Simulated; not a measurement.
InNH2O at 2 levels of theory: results, times and hardware

InNH2O has 5 atoms, and is taken here as neutral and with spin multiplicity 1. A run at the r²SCAN-D4/def2-SVP level (64 basis functions) needed 2.6 s, on 1 thread of an Intel Xeon at 2.5 GHz (Skylake/Cascade Lake). Every run below took under ten seconds.

Neighbour distances: In–O 2.32 Å, In–N 2.29 Å, N–O 1.26 Å. No bond of normal length joins InNO, H and H, which come within 0.81 Å. Single points, run with an electronic-structure code. Hardware for each run: 1 thread of an Intel Xeon at 2.5 GHz (Skylake/Cascade Lake).

Method     Basis                    Energy (hartree)  HOMO–LUMO gap (eV)  Wall time  Notes
r²SCAN-D4  def2-SVP (64 functions)  −321.08689        0.49                2.6 s      no search from other starts; core potential
HF         STO-3G (39 functions)    −5811.46417       –                   1.6 s

No ratio is drawn from the two times, since the runs differ in settings.

The r²SCAN-D4/def2-SVP run was launched with:
    dft run input.yaml --threads 1 --pin off --max-ram 2610MiB --events-out events.jsonl --progress --plain --runs-dir runs

Each time is the wall time of a single run on a shared host, where other jobs can slow it. The times of the program are those of a development build of December 2026. Unless noted, its times include a search for a lower state from other starts. The results hold for the settings shown, and need not be converged.
